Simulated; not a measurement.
# Si2NH7Se at 8 levels of theory: results, times and hardware

Si2NH7Se (SMILES N[SiH]([SiH3])[SeH]) has 11 atoms, and is taken here as neutral and with spin multiplicity 1. A run at the CCSD(T)/def2-TZVPP level (261 basis functions) took 1.9 min, on 4 threads of an Intel Xeon Platinum 8488C (Sapphire Rapids). Every run below took under five minutes.

Neighbour distances include: Si–Se 2.29 Å, Si–Si 2.34 Å, Si–N 1.71 Å, Se–H 1.47 Å. Single points, run with an electronic-structure code. Hardware for each run: 4 threads of an Intel Xeon Platinum 8488C (Sapphire Rapids).

| Method | Basis | Energy (hartree) | Correlation energy (hartree) | HOMO–LUMO gap (eV) | Dipole (D) | Wall time | Notes |
| --- | --- | --- | --- | --- | --- | --- | --- |
| PBE-D4 | def2-TZVPP (261 functions) | −3038.86828 | – | 4.56 | 1.79 | 1.9 s | also forces |
| r²SCAN-D4 | def2-TZVPP (261 functions) | −3039.50301 | – | 5.08 | 1.85 | 3.1 s | also forces |
| B3LYP-D4 | def2-TZVPP (261 functions) | −3039.69744 | – | 6.08 | 1.85 | 4.1 s | also forces |
| PBE0-D4 | def2-TZVPP (261 functions) | −3039.01088 | – | 6.49 | – | 2.7 s |  |
| ωB97X-V | def2-TZVPP (261 functions) | −3039.26805 | – | 10.74 | – | 6.0 s |  |
| B2PLYP | def2-TZVPP (261 functions) | −3038.92621 | – | – | – | 4.5 s | 20 frozen orbitals |
| MP2 | def2-QZVPP (496 functions) | −3037.48516 | −1.08062 | – | – | 23 s | 20 frozen orbitals |
| CCSD(T) | def2-TZVPP (261 functions) | −3037.15901 | −0.82279 | – | – | 1.9 min | 20 frozen orbitals |

At the same numerical settings on the same kind of machine, r²SCAN-D4/def2-TZVPP took about 1.6 times as long as PBE-D4/def2-TZVPP, and B3LYP-D4/def2-TZVPP about 2.1 times. No ratio to PBE-D4/def2-TZVPP is drawn for the other higher levels, since the runs differ in settings.

The CCSD(T)/def2-TZVPP run was launched with `dft run in.yaml --threads 4 --pin off --events-out ev --progress --plain --max-ram 10444MiB`.

Each time is the wall time of a single run on a shared host, where other jobs can slow it. The times of the program are those of a development build of December 2026. Unless noted, its times include a search for a lower state from other starts. Results belong to these settings; their convergence is not shown here.
